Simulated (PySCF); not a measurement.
Timings for TlBr3: PBE, CAM-B3LYP and more

TlBr3 has 4 atoms, and is taken here as neutral and with spin multiplicity 1. A run at the CAM-B3LYP level (122 basis functions) needed 12 s in PySCF, on 2 threads of an Arm Neoverse V1, building on an earlier run.

Neighbour distances: Tl–Br 2.56 Å. Single points with forces, computed with PySCF 2.14.0. Settings: Tl def2-SVP with ECP60, Br def2-SVP (122 functions); density fitting; started from an earlier run. Hardware for each run: 2 threads of an Arm Neoverse V1.

Method     Energy (hartree)  HOMO–LUMO gap (eV)  Wall time
PBE        −7893.03293       2.39                6.1 s
M06-L      −7893.98449       2.90                8.3 s
r²SCAN     −7894.21683       2.72                7.6 s
CAM-B3LYP  −7894.48655       6.59                12 s

No ratio to PBE is drawn for M06-L, r²SCAN or CAM-B3LYP, because of a start from an earlier run.

The CAM-B3LYP run was launched with:
    OMP_NUM_THREADS=2 python run.py

Each time is the wall time of a single run on a host shared with other jobs, which makes it rough. Results belong to these settings; their convergence is not shown here.
